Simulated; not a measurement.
# C3H6GeN2: results and run times by method

C3H6GeN2 (SMILES [GeH3][c]1c[nH]cn1) has 12 atoms, and is taken here as neutral and with spin multiplicity 1. A run at the CCSD(T)/def2-SVP level (132 basis functions) finished in 36 s, on 2 threads of an Arm Neoverse V1.

Neighbour distances include: Ge–C 1.93 Å, C–N 1.31 to 1.38 Å, C–C 1.38 Å, Ge–H 1.54 Å. Single points, computed with an electronic-structure code. Hardware for each run: 2 threads of an Arm Neoverse V1.

| Method | Basis | Energy (hartree) | Correlation energy (hartree) | Wall time | Notes |
| --- | --- | --- | --- | --- | --- |
| MP2 | def2-TZVPP (287 functions) | −2302.56791 | −1.14027 | 12 s | 14 frozen orbitals |
| CCSD(T) | def2-SVP (132 functions) | −2301.93074 | −1.02003 | 36 s | 14 frozen orbitals |

No cost ratio is given, since the runs differ in settings.

Another geometry was used too. Neighbour distances include: Ge–C 1.92 Å, C–N 1.30 to 1.37 Å, C–C 1.37 Å, Ge–H 1.49 to 1.50 Å. Single point, computed with an electronic-structure code. Settings: def2-SVP (132 functions); no search from other starts. r²SCAN-D4 took 3.6 s on 2 threads of an Arm Neoverse V1. Result: energy −2303.85709 hartree, HOMO–LUMO gap 5.71 eV.

The CCSD(T)/def2-SVP run was launched with `dft run input.yaml --threads 2 --pin off --max-ram 5220MiB --events-out events.jsonl --progress --plain --runs-dir runs`.

Each time is the wall time of a single run on a shared host, where other jobs can slow it. The times of the program are those of a development build of December 2026. Unless noted, its times include a search for a lower state from other starts. The results hold for the settings shown, and need not be converged.
